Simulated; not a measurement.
C4H6N2O2: results and run times by method

C4H6N2O2 (SMILES COc1nccn1O) has 14 atoms, and is taken here as neutral and with spin multiplicity 1. A run at the CCSD(T)/def2-SVP level (142 basis functions) finished in 46 s, on 2 threads of an Intel Xeon Platinum 8488C (Sapphire Rapids).

Neighbour distances include: N–O 1.37 Å, C–O 1.33 to 1.42 Å, C–N 1.31 to 1.39 Å, C–C 1.37 Å. Single points, run with an electronic-structure code. Each one ran with 2 threads of an Intel Xeon Platinum 8488C (Sapphire Rapids).

Method   Basis                       Energy (hartree)  Correlation energy (hartree)  Wall time  Notes
MP2      def2-TZVPP (332 functions)  −415.17415        −1.51217                      18 s       8 frozen orbitals
CCSD(T)  def2-SVP (142 functions)    −414.48647        −1.30456                      46 s       8 frozen orbitals

No cost ratio is given, since the runs differ in settings.

Another geometry was used too. Neighbour distances include: N–O 1.38 Å, C–O 1.35 to 1.42 Å, C–N 1.30 to 1.37 Å, C–C 1.36 Å. Single point, run with an electronic-structure code. Settings: def2-SVP (142 functions); no search from other starts. r²SCAN-D4 took 2.5 s on 2 threads of an Intel Xeon Platinum 8488C (Sapphire Rapids). Result: energy −415.37344 hartree, HOMO–LUMO gap 5.68 eV.

The CCSD(T)/def2-SVP run was launched with:
    dft run input.yaml --threads 2 --pin off --max-ram 5220MiB --events-out events.jsonl --progress --plain --runs-dir runs

Times are wall-clock times, each measured once on a host shared with other jobs, which makes it rough. The times of the program are those of a development build of December 2026. Unless noted, its times include a search for a lower state from other starts. Results belong to these settings; their convergence is not shown here.
